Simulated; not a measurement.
# C6H14O at 2 levels of theory: results, times and hardware

C6H14O (SMILES CCCC(O)CC) has 21 atoms, and is taken here as neutral and with spin multiplicity 3, which need not be its ground state. A run at the LC-ωPBE/def2-TZVPD level (388 basis functions) took 6.0 s, on one NVIDIA H100 GPU and 2 threads of an AMD EPYC 7R13 (Zen 3). Every run below took under ten seconds.

Neighbour distances: C–O 1.49 Å, C–C 1.59 to 1.60 Å, O–H 1.01 Å, C–H 1.15 Å. The geometry need not be a minimum. Single point with forces, computed with an electronic-structure code. Settings: def2-TZVPD (388 functions); unrestricted. LC-ωPBE took 6.0 s on one NVIDIA H100 GPU and 2 threads of an AMD EPYC 7R13 (Zen 3). Result: energy −311.94565 hartree, dipole 6.05 D.

Another geometry was used too. Neighbour distances: C–O 1.41 Å, C–C 1.52 to 1.54 Å, O–H 0.96 Å, C–H 1.09 to 1.11 Å. Single point, run with an electronic-structure code. Settings: def2-SVP (168 functions); unrestricted; no search from other starts. r²SCAN-D4 took 4.2 s on 4 threads of an Intel Xeon Platinum 8259CL (Cascade Lake). Result: energy −311.61730 hartree.

The LC-ωPBE/def2-TZVPD run was launched with `dft run in.yaml --threads 2 --pin off --events-out ev --progress --plain --max-ram 32768MiB --backend cuda --devices 0, --max-vram 18GiB`.

Each time is the wall time of a single run on a shared host, where other jobs can slow it. Other jobs may have used the GPU too. The program was a development build of December 2026, and later builds may differ in speed. Unless noted, its times include a search for a lower state from other starts. Results belong to these settings; their convergence is not shown here.
